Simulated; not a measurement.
# C4H6FGeN: results and run times by method

C4H6FGeN (SMILES Fc1cc[c]([GeH3])[nH]1) has 13 atoms, and is taken here as neutral and with spin multiplicity 1. A run at the CCSD(T)/def2-SVP level (146 basis functions) took 56 s, on 2 threads of an Arm Neoverse V2. Every run below took under a minute.

Neighbour distances include: Ge–C 1.93 Å, C–F 1.32 Å, C–N 1.36 to 1.38 Å, C–C 1.37 to 1.42 Å. Single points, run with an electronic-structure code. Hardware for each run: 2 threads of an Arm Neoverse V2.
- MP2 (def2-TZVPP, 318 functions; 15 frozen orbitals): 13 s; energy −2385.65061 hartree, correlation energy −1.34358 hartree
- CCSD(T) (def2-SVP, 146 functions; 15 frozen orbitals): 56 s; energy −2384.86323 hartree, correlation energy −1.17513 hartree

No ratio is drawn from the two times, since the runs differ in settings.

Another geometry was used too. Neighbour distances include: Ge–C 1.93 Å, C–F 1.34 Å, C–N 1.35 to 1.37 Å, C–C 1.36 to 1.41 Å. Single point, run with an electronic-structure code. Settings: def2-SVP (146 functions); no search from other starts. r²SCAN-D4 took 3.0 s on 2 threads of an Arm Neoverse V2. Result: energy −2386.94584 hartree, HOMO–LUMO gap 5.16 eV.

The CCSD(T)/def2-SVP run was launched with `dft run input.yaml --threads 2 --pin off --max-ram 5220MiB --events-out events.jsonl --progress --plain --runs-dir runs`.

Times are wall-clock times, each measured once on a shared host, where other jobs can slow it. The program was a development build of December 2026, and later builds may differ in speed. Unless noted, its times include a search for a lower state from other starts. The results hold for the settings shown, and need not be converged.
